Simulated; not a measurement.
# Timings for Ru3Si: PBE and r²SCAN

The system is a crystal of composition Ru3Si. A run at the r²SCAN level (4 atoms, 14×14×14 k mesh) took 21 s, on 1 thread of an AMD EPYC 9R45 (Zen 5). Every run below took under a minute.

Starting cell: 4 atoms, space group I4/mmm, edges of 4.651 Å, angles of 132.4°, 132.4° and 69.6°, 13.45 Å³ per atom. Relaxation of cell and atoms, computed with an electronic-structure code. Settings: plane waves to 420 eV with PAW; a 14×14×14 k mesh; no spin polarisation. PBE took 31 s on 1 thread of an AMD EPYC 9R45 (Zen 5). Result: relaxed volume 13.44 Å³/atom, no gap.

Another cell: 4 atoms, space group I4/mmm, edges of 4.649 Å, angles of 132.4°, 132.4° and 69.6°, 13.44 Å³ per atom. Single point with forces and stress, run with an electronic-structure code. Settings: plane waves to 500 eV with PAW; a 14×14×14 k mesh; no spin polarisation. r²SCAN took 21 s on 1 thread of an AMD EPYC 9R45 (Zen 5). Result: no gap, pressure −5.8 GPa.

The r²SCAN run was launched with `dft run input.yaml --threads 1 --pin off --max-ram 2560MiB --backend cpu --events-out ev --progress --plain --runs-dir out`.

Each time is the wall time of a single run on a shared host, where other jobs can slow it. The program was a development build of December 2026, and later builds may differ in speed. The results hold for the settings shown, and need not be converged.
